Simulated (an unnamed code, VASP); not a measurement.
# How long does HSE06 take for Si16C16?

The system is a slab of composition Si16C16. A run at the HSE06 level (32 atoms, 3×4×1 k mesh) needed 13 s in the unnamed code, on one NVIDIA GB200 GPU and 8 threads of an Arm Neoverse V2.

Cell: 32 atoms, edges of 5.048, 3.076 and 32.535 Å, angles of 90°. Single point with forces, populations and analysis of states, computed with the unnamed code. Settings: plane waves to 420 eV with PAW; a 3×4×1 k mesh; no spin polarisation. HSE06 took 13 s on one NVIDIA GB200 GPU and 8 threads of an Arm Neoverse V2. Result: gap 2.55 eV, largest force 0.289 eV/Å.

Another structure of this composition, at the start: 32 atoms, edges of 3.080, 9.241 and 26.254 Å, angles of 90°. Relaxation of the atoms, computed with the unnamed code. Further output: fields on a grid. Settings: plane waves to 500 eV with PAW; a 9×3×1 k mesh; no spin polarisation. r²SCAN took 26 min on 4 threads of an AMD EPYC (Zen 3). Result: no gap.

Cell: 32 atoms, edges of 5.048, 3.076 and 32.535 Å, angles of 90°. Single point with forces and stress, run with VASP 6.6.1. Settings: plane waves to 520 eV with PAW (C, Si); a 4×6×1 k mesh; no spin polarisation; PBEsol with 1 MPI rank on an Intel Xeon Platinum 8488C (Sapphire Rapids). Result: gap 1.53 eV, largest force 0.049 eV/Å.

The HSE06 run was launched with `dft run in.yaml --threads 8 --pin off --max-ram 118750MiB --runs-dir r --events-out ev --progress --plain --backend cuda --devices 0, --max-vram 170GiB`.

Times are wall-clock times, each measured once on a host shared with other jobs, which makes it rough. Other jobs may have used the GPU too. The times of the unnamed code are those of a development build of December 2026. Gaps lie between the cell's highest filled and lowest empty level on the k mesh. Results belong to these settings; their convergence is not shown here.
